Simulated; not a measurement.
# Ir3Rh: results and run times by method

The system is a crystal of composition Ir3Rh. A relaxation of cell and atoms at the r²SCAN level (4 atoms, 16×16×16 k mesh) finished in 7.8 min, on 1 thread of a virtual AMD Turin (Zen 5). Every run below took under ten minutes.

Starting cell: 4 atoms, space group I4/mmm, edges of 4.704 Å, angles of 131.9°, 131.9° and 70.5°, 14.15 Å³ per atom. Relaxations of cell and atoms, run with an electronic-structure code. Settings: no spin polarisation.
- PBE (plane waves to 420 eV with PAW; 6×6×6 mesh): 51 s on 1 thread of an Intel Xeon at 2.5 GHz (Skylake/Cascade Lake); relaxed volume 14.37 Å³/atom, no gap
- r²SCAN (plane waves to 500 eV with PAW; 16×16×16 mesh; also fields on a grid): 7.8 min on 1 thread of a virtual AMD Turin (Zen 5); relaxed volume 14.06 Å³/atom, no gap

No cost ratio is given, since the runs differ in hardware and settings.

The r²SCAN run was launched with `dft run input.yaml --threads 1 --pin off --max-ram 3072MiB --backend cpu --events-out ev --progress --plain --runs-dir out`.

Each time is the wall time of a single run on a shared host, where other jobs can slow it. The program was a development build of December 2026, and later builds may differ in speed. The results hold for the settings shown, and need not be converged.
